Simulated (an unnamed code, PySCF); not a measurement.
# What r²SCAN and CCSD(T) cost for C2H13NSi3

C2H13NSi3 (SMILES C[SiH](C)N([SiH3])[SiH3]) has 19 atoms, and is taken here as neutral and with spin multiplicity 1. A run at the CCSD(T)/def2-SVP level (161 basis functions) finished in 34 s in the unnamed code, on 4 threads of an Arm Neoverse V1.

Neighbour distances: Si–N 1.76 to 1.78 Å, Si–C 1.89 Å, Si–H 1.49 to 1.50 Å, C–H 1.10 Å. Single points, computed with the unnamed code. Each run used 4 threads of an Arm Neoverse V1.
- MP2 (def2-TZVPP, 401 functions; 18 frozen orbitals): 13 s; energy −1005.68775 hartree, correlation energy −0.95208 hartree
- CCSD(T) (def2-SVP, 161 functions; 18 frozen orbitals): 34 s; energy −1005.15018 hartree, correlation energy −0.88215 hartree

No ratio is drawn from the two times, since the runs differ in settings.

Another geometry was used too. Neighbour distances: Si–N 1.74 to 1.75 Å, Si–C 1.89 to 1.90 Å, Si–H 1.46 to 1.48 Å, C–H 1.08 to 1.09 Å. NMR calculation with field gradients, run with PySCF 2.14.0 (with in-house routines). Settings: pcSseg-1 (188 functions); density fitting; PBE0. Result: mean C shielding 187.6 ppm, mean H shielding 28.99 ppm, HOMO–LUMO gap 7.41 eV.

Another geometry was used too. Neighbour distances: Si–N 1.74 to 1.76 Å, Si–C 1.90 Å, Si–H 1.46 to 1.47 Å, C–H 1.09 Å. Single point, run with the unnamed code. Settings: def2-SVP (161 functions); no search from other starts. r²SCAN-D4 took 2.7 s on 4 threads of an Arm Neoverse V1. Result: energy −1006.80117 hartree.

The CCSD(T)/def2-SVP run was launched with `dft run input.yaml --threads 4 --pin off --max-ram 7830MiB --events-out events.jsonl --progress --plain --runs-dir runs`.

Times are wall-clock times, each measured once on a host shared with other jobs, which makes it rough. The times of the unnamed code are those of a development build of December 2026. Unless noted, its times include a search for a lower state from other starts. The results hold for the settings shown, and need not be converged.
